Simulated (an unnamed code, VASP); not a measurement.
# KI: results and run times by method

The system is a crystal of composition KI. A run at the G₀W₀@PBE level (4 atoms, 6×6×2 k mesh) finished in 29 min in the unnamed code, on 2 threads of an Arm Neoverse V2.

Cell: 4 atoms, space group P6_3/mmc, edges of 4.900, 4.900 and 8.590 Å, angles of 90°, 90° and 120°, 44.65 Å³ per atom. Single points, run with the unnamed code. Settings: no spin polarisation. Each one ran with 2 threads of an Arm Neoverse V2.

| Method | Basis | k mesh | Gap (eV) | Pressure (GPa) | Wall time | Notes |
| --- | --- | --- | --- | --- | --- | --- |
| PBE | PAW, 420 eV | 6×6×4 | 3.86 | 0.4 | 8.1 s | also forces, stress and bands on a path |
| r²SCAN | PAW, 500 eV | 6×6×4 | 4.50 | 0.0 | 7.8 s | also forces, stress and bands on a path |
| HSE06 | PAW, 420 eV | 6×6×2 | 4.85 | 0.3 | 2.3 min | also forces, stress and bands on a path |
| PBE0 | PAW, 420 eV | 6×6×2 | 5.54 | 0.2 | 2.3 min | also forces, stress, bands on a path and fields on a grid |
| G₀W₀@PBE | PAW, 420 eV | 6×6×2 | 5.99 | – | 29 min | 671 empty bands; screening to 140 eV; contour deformation |

No ratio to PBE is drawn for the higher levels, since the runs differ in settings. The 5.99 eV of G₀W₀@PBE is a quasiparticle gap; its starting point has 3.86 eV.

Starting cell: 4 atoms, space group P6_3/mmc, edges of 4.971, 4.971 and 8.668 Å, angles of 90°, 90° and 120°, 46.37 Å³ per atom. Relaxations of cell and atoms, run with the unnamed code. Settings: a 6×6×4 k mesh; no spin polarisation. Hardware for each run: 2 threads of an Arm Neoverse V2.

| Method | Basis | Relaxed volume (Å³/atom) | Gap (eV) | Wall time | Notes |
| --- | --- | --- | --- | --- | --- |
| PBEsol | PAW, 420 eV | 43.14 | 3.78 | 13 s | also fields on a grid |
| r²SCAN | PAW, 500 eV | 44.65 | 4.50 | 22 s |  |

No cost ratio is given, since the runs differ in settings.

Another cell: 4 atoms, space group P6_3/mmc, edges of 6.039, 6.039 and 7.039 Å, angles of 90°, 90° and 120°, 55.59 Å³ per atom. Single points with forces and stress, run with VASP 6.6.1. Settings: plane waves to 520 eV with PAW (I, K_sv); no spin polarisation. Each one ran with 1 MPI rank on an Intel Xeon 6975P-C (Granite Rapids).

| Method | k mesh | Gap (eV) | Pressure (GPa) |
| --- | --- | --- | --- |
| PBE | 6×6×4 | 3.79 | 0.3 |
| r²SCAN | 6×6×4 | 4.35 | 0.0 |
| HSE06 | 3×3×2 | 4.73 | 0.2 |

The gap is 0.56 eV wider with r²SCAN than with PBE.

The G₀W₀@PBE run was launched with `dft run input.yaml --threads 2 --pin off --max-ram 3686MiB --backend cpu --events-out ev --progress --plain --runs-dir out`.

Each time is the wall time of a single run on a host shared with other jobs, which makes it rough. The times of the unnamed code are those of a development build of December 2026. Gaps are read on the k mesh, which can miss the band edges. Results belong to these settings; their convergence is not shown here.
